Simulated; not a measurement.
# Ge3: results and run times by method

Ge3 has 3 atoms, and is taken here with a charge of −1 and with spin multiplicity 4, which need not be its ground state. A run at the CCSD(T)/def2-SVPD level (114 basis functions) took 20 s, on 4 threads of an Arm Neoverse V1, building on an earlier run. Every run below took under a minute.

Neighbour distances: Ge–Ge 2.44 to 2.74 Å. Single points, computed with an electronic-structure code. Settings: unrestricted; no search from other starts. Hardware for each run: 4 threads of an Arm Neoverse V1.

| Method | Basis | Energy (hartree) | Correlation energy (hartree) | Wall time | Notes |
| --- | --- | --- | --- | --- | --- |
| PBE-D4 | def2-TZVPD (162 functions) | −6230.09357 | – | 3.1 s | started from an earlier run |
| revPBE-D4 | def2-TZVPD (162 functions) | −6230.55781 | – | 3.0 s | started from an earlier run |
| r²SCAN-D4 | def2-TZVPD (162 functions) | −6230.99446 | – | 7.5 s | started from an earlier run |
| HF | def2-TZVPD (162 functions) | −6226.09813 | – | 5.5 s | started from an earlier run |
| B3LYP-D4 | 6-31G (81 functions) | −6230.09520 | – | 2.3 s |  |
| PBE0-D4 | def2-TZVPD (162 functions) | −6230.23861 | – | 9.0 s | started from an earlier run |
| r²SCAN0-D4 | def2-TZVPD (162 functions) | −6230.93433 | – | 17 s | started from an earlier run |
| PBE-QIDH | def2-TZVPD (162 functions) | −6229.23211 | – | 11 s | 27 frozen orbitals; started from an earlier run |
| MP2 | def2-TZVPD (162 functions) | −6226.76944 | −0.67132 | 7.0 s | 27 frozen orbitals; started from an earlier run |
| RPA@PBE | def2-TZVPD (162 functions) | −6227.06111 | −1.04179 | 4.6 s | 27 frozen orbitals; started from an earlier run |
| CCSD(T) | def2-SVPD (114 functions) | −6225.96052 | −0.65450 | 20 s | 27 frozen orbitals; started from an earlier run |

No ratio to PBE-D4/def2-TZVPD is drawn for the higher levels, because of different settings or a start from an earlier run. The highest filled level lies above zero in at least one run, where the extra charge is then held only by the finite basis. ⟨S²⟩ of the unrestricted determinant reaches 4.26, against 3.75 for a pure spin state.

The CCSD(T)/def2-SVPD run was launched with `dft run in.yaml --threads 4 --pin off --events-out ev --progress --plain --max-ram 3916MiB`.

Each time is the wall time of a single run on a host shared with other jobs, which makes it rough. The program was a development build of December 2026, and later builds may differ in speed. Results belong to these settings; their convergence is not shown here.
